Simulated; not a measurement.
# C5H2BrN3: results and run times by method

C5H2BrN3 (SMILES N#Cc1nccc(Br)n1) has 11 atoms, and is taken here as neutral and with spin multiplicity 1. A run at the CCSD(T)/def2-SVP level (154 basis functions) finished in 92 s, on 2 threads of an Intel Xeon at 2.7 GHz. Every run below took under five minutes.

Neighbour distances: C–Br 1.88 Å, C–N 1.16 to 1.33 Å, C–C 1.39 to 1.45 Å, C–H 1.09 to 1.10 Å. Single points, run with an electronic-structure code. Each run used 2 threads of an Intel Xeon at 2.7 GHz.
- MP2 (def2-TZVPP, 324 functions; 17 frozen orbitals): 28 s; energy −2927.97911 hartree, correlation energy −1.60911 hartree
- CCSD(T) (def2-SVP, 154 functions; 17 frozen orbitals): 92 s; energy −2927.05532 hartree, correlation energy −1.40428 hartree

No ratio is drawn from the two times, since the runs differ in settings.

Another geometry was used too. Neighbour distances: C–Br 1.89 Å, C–N 1.14 to 1.33 Å, C–C 1.39 to 1.43 Å, C–H 1.08 Å. Single point, computed with an electronic-structure code. Settings: def2-SVP (154 functions); no search from other starts. r²SCAN-D4 took 3.6 s on 2 threads of an Intel Xeon at 2.7 GHz. Result: energy −2929.33217 hartree, HOMO–LUMO gap 3.80 eV.

The CCSD(T)/def2-SVP run was launched with `dft run input.yaml --threads 2 --pin off --max-ram 5220MiB --events-out events.jsonl --progress --plain --runs-dir runs`.

Each time is the wall time of a single run on a host shared with other jobs, which makes it rough. The program was a development build of December 2026, and later builds may differ in speed. Unless noted, its times include a search for a lower state from other starts. Results belong to these settings; their convergence is not shown here.
